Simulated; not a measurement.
# How long does r²SCAN take for HfMnAl?

The system is a crystal of composition HfMnAl. A run at the r²SCAN level (12 atoms, 4×8×8 k mesh) took 14 min, on 4 threads of an Arm Neoverse N1.

Cell: 12 atoms, space group Amm2, edges of 8.404, 5.235 and 5.235 Å, angles of 60.2°, 90° and 90°, 16.66 Å³ per atom. Single points with forces, stress, Bader charges, populations and fields on a grid, run with an electronic-structure code. Settings: a 4×8×8 k mesh; spin-polarised. Each run used 4 threads of an Arm Neoverse N1.

| Method | Basis | Gap (eV) | Pressure (GPa) | Largest force (eV/Å) | Net moment (μB) | Wall time |
| --- | --- | --- | --- | --- | --- | --- |
| PBEsol | PAW, 420 eV | none | −10.1 | 0.666 | 5.79 | 8.2 min |
| r²SCAN | PAW, 500 eV | none | 0.5 | 0.030 | 9.51 | 14 min |

No cost ratio is given, since the runs differ in settings.

The r²SCAN run was launched with `dft run input.yaml --threads 4 --pin off --max-ram 8192MiB --backend cpu --events-out ev --progress --plain --runs-dir out`.

Times are wall-clock times, each measured once on a host shared with other jobs, which makes it rough. The times of the program are those of a development build of December 2026. With spin, its times can include a search for a lower state. The results hold for the settings shown, and need not be converged.
